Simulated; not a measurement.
What HF and r²SCAN cost for CH3F3MoO2

CH3F3MoO2 has 10 atoms, and is taken here as neutral and with spin multiplicity 3, which need not be its ground state. A run at the r²SCAN-D4/def2-SVP level (130 basis functions) took 8.4 s, on 2 threads of an Arm Neoverse V1.

Neighbour distances include: Mo–F 1.77 to 1.89 Å, Mo–O 1.85 to 1.86 Å, Mo–C 2.33 Å, O–O 1.33 Å. Single points, run with an electronic-structure code. Settings: unrestricted. Hardware for each run: 2 threads of an Arm Neoverse V1.

Method     Basis                     Energy (hartree)  Wall time  Notes
r²SCAN-D4  def2-SVP (130 functions)  −557.48951        8.4 s      no search from other starts; core potential
HF         STO-3G (60 functions)     −4416.93079       13 s

No cost ratio is given, since the runs differ in settings.

The r²SCAN-D4/def2-SVP run was launched with:
    dft run input.yaml --threads 2 --pin off --max-ram 6090MiB --events-out events.jsonl --progress --plain --runs-dir runs

Times are wall-clock times, each measured once on a host shared with other jobs, which makes it rough. The program was a development build of December 2026, and later builds may differ in speed. Unless noted, its times include a search for a lower state from other starts. The results hold for the settings shown, and need not be converged.
